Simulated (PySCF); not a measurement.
How long does PBE0 take for C5H14GeO?

C5H14GeO (SMILES CC[CH2][GeH]([CH3])[O]C) has 21 atoms, and is taken here as neutral and with spin multiplicity 1. An NMR calculation at the PBE0/pcSseg-1 level (213 basis functions) needed 76 s in PySCF, on 1 thread of an Intel Xeon Platinum 8259CL (Cascade Lake). Every run below took under five minutes.

Neighbour distances include: Ge–O 1.79 Å, Ge–C 1.94 to 1.96 Å, C–O 1.39 Å, C–C 1.52 to 1.53 Å. NMR calculations, computed with PySCF 2.14.0 (with in-house routines). Settings: pcSseg-1 (213 functions); density fitting. Hardware for each run: 1 thread of an Intel Xeon Platinum 8259CL (Cascade Lake).

Method  Mean C shielding (ppm)  Mean H shielding (ppm)  HOMO–LUMO gap (eV)  Wall time  Notes
B97-2   162.0                   29.68                   8.23                49 s
PBE0    163.2                   29.58                   8.45                76 s       also field gradients and fields on a grid

No ratio is drawn from the two times, since the runs differ in settings.

Each time is the wall time of a single run on a shared host, where other jobs can slow it. The results hold for the settings shown, and need not be converged.
